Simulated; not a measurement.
What PBE and r²SCAN cost for AlH3O3

The system is a periodic cell of composition AlH3O3. A run at the r²SCAN level (14 atoms, 5×5×5 k mesh) took 63 s, on 1 thread of an Intel Xeon Platinum 8488C (Sapphire Rapids). Every run below took under five minutes.

Cell: 14 atoms, space group P1, edges of 4.860, 5.042 and 5.133 Å, angles of 61.3°, 89.2° and 89.4°, 7.88 Å³ per atom. Single points with forces, stress, populations and field gradients, computed with an electronic-structure code. Settings: a 5×5×5 k mesh; no spin polarisation. Each run used 1 thread of an Intel Xeon Platinum 8488C (Sapphire Rapids).

Method  Basis        Gap (eV)  Pressure (GPa)  Largest force (eV/Å)  Wall time
PBE     PAW, 420 eV  4.80      −0.1            0.251                 25 s
r²SCAN  PAW, 500 eV  5.49      −5.3            0.563                 63 s

No ratio is drawn from the two times, since the runs differ in settings.

The r²SCAN run was launched with:
    dft run input.yaml --threads 1 --pin off --max-ram 2560MiB --backend cpu --events-out ev --progress --plain --runs-dir out

Each time is the wall time of a single run on a shared host, where other jobs can slow it. The program was a development build of December 2026, and later builds may differ in speed. Gaps are read on the k mesh, which can miss the band edges. Results belong to these settings; their convergence is not shown here.
